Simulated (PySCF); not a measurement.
# How long does PBE0 take for C6H12Si?

C6H12Si (SMILES C=CC=CCC[SiH3]) has 19 atoms, and is taken here as neutral and with spin multiplicity 1. An NMR calculation at the PBE0/pcSseg-1 level (186 basis functions) took 53 s in PySCF, on 1 thread of an Arm Neoverse N1. Every run below took under a minute.

Neighbour distances: Si–C 1.90 Å, C–C 1.33 to 1.53 Å, Si–H 1.46 to 1.47 Å, C–H 1.08 to 1.10 Å. NMR calculations, computed with PySCF 2.14.0 (with in-house routines). Settings: density fitting. Hardware for each run: 1 thread of an Arm Neoverse N1.

| Method | Basis | Mean C shielding (ppm) | Mean H shielding (ppm) | HOMO–LUMO gap (eV) | Wall time | Notes |
| --- | --- | --- | --- | --- | --- | --- |
| KT3 | cc-pVDZ (162 functions) | 107.0 | 28.00 | 4.02 | 48 s |  |
| PBE0 | pcSseg-1 (186 functions) | 87.0 | 27.77 | 5.87 | 53 s | also field gradients and fields on a grid |

No cost ratio is given, since the runs differ in settings.

Each time is the wall time of a single run on a shared host, where other jobs can slow it. The results hold for the settings shown, and need not be converged.
